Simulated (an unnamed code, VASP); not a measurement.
# How long does HSE06 take for Br?

The system is a periodic cell of composition Br. A run at the HSE06 level (1 atom, 1×1×1 k mesh) took 31 s in the unnamed code, on 4 threads of an Arm Neoverse V1.

Cell: 1 atom, edges of 14.000, 14.400 and 14.800 Å, angles of 90°. Single points, run with the unnamed code. Settings: a 1×1×1 k mesh; spin-polarised; symmetry off. Hardware for each run: 4 threads of an Arm Neoverse V1.

| Method | Basis | Gap (eV) | Net moment (μB) | Wall time | Notes |
| --- | --- | --- | --- | --- | --- |
| PBE | PAW (another set), 420 eV | 0.23 | 1.00 | 72 s |  |
| r²SCAN | PAW (another set), 500 eV | 0.94 | 1.00 | 18 min | also fields on a grid |
| HSE06 | PAW (another set), 420 eV | 2.04 | 1.00 | 31 s | also fields on a grid |
| PBE0 | PAW (another set), 420 eV | 2.83 | 1.00 | 27 s | also fields on a grid |
| r²SCANh | PAW (another set), 500 eV | 1.90 | 1.00 | 2.6 min | also fields on a grid |

No ratio to PBE is drawn for the higher levels, since the runs differ in settings. From PBE to HSE06 the gap goes from 0.23 to 2.04 eV.

The cell is the same as above. Single points with populations, computed with VASP 6.6.1. Settings: a 1×1×1 k mesh; spin-polarised; symmetry off.

| Method | Basis | Gap (eV) | Net moment (μB) |
| --- | --- | --- | --- |
| PBE | PAW (Br), 400 eV | none | 1.00 |
| r²SCAN | PAW (Br), 440 eV | none | 1.00 |
| PBE0 | PAW (Br), 400 eV | 2.85 | 1.00 |

PBE0 gives a gap of 2.85 eV where PBE gives none.

The HSE06 run was launched with `dft run input.yaml --threads 4 --pin off --max-ram 10240MiB --backend cpu --events-out ev --progress --plain --runs-dir out`.

Times are wall-clock times, each measured once on a shared host, where other jobs can slow it. The unnamed code was a development build of December 2026, and later builds may differ in speed. With spin, its times can include a search for a lower state. Gaps lie between the cell's highest filled and lowest empty level on the k mesh. Results belong to these settings; their convergence is not shown here.
